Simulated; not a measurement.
# How long does CCSD(T) take for CGe2?

CGe2 has 3 atoms, and is taken here with a charge of +1 and with spin multiplicity 4, which need not be its ground state. A run at the CCSD(T)/cc-pVDZ level (68 basis functions) took 83 s, on 1 thread of an Intel Xeon Platinum 8259CL (Cascade Lake). Every run below took under five minutes.

Neighbour distances: Ge–Ge 2.48 Å, Ge–C 1.83 to 1.97 Å. Single points, computed with an electronic-structure code. Settings: cc-pVDZ (68 functions). Each run used 1 thread of an Intel Xeon Platinum 8259CL (Cascade Lake).
- HF (unrestricted): 14 s; energy −4188.12152 hartree
- CCSD(T) (29 frozen orbitals; restricted open-shell; also forces): 83 s; energy −4188.38696 hartree, correlation energy −0.28186 hartree

No cost ratio is given, since the runs differ in settings. ⟨S²⟩ of the unrestricted determinant reaches 4.00, against 3.75 for a pure spin state.

The CCSD(T) run was launched with `dft run in.yaml --threads 1 --pin off --events-out ev --progress --plain --max-ram 2393MiB`.

Times are wall-clock times, each measured once on a host shared with other jobs, which makes it rough. The program was a development build of December 2026, and later builds may differ in speed. Unless noted, its times include a search for a lower state from other starts. Results belong to these settings; their convergence is not shown here.
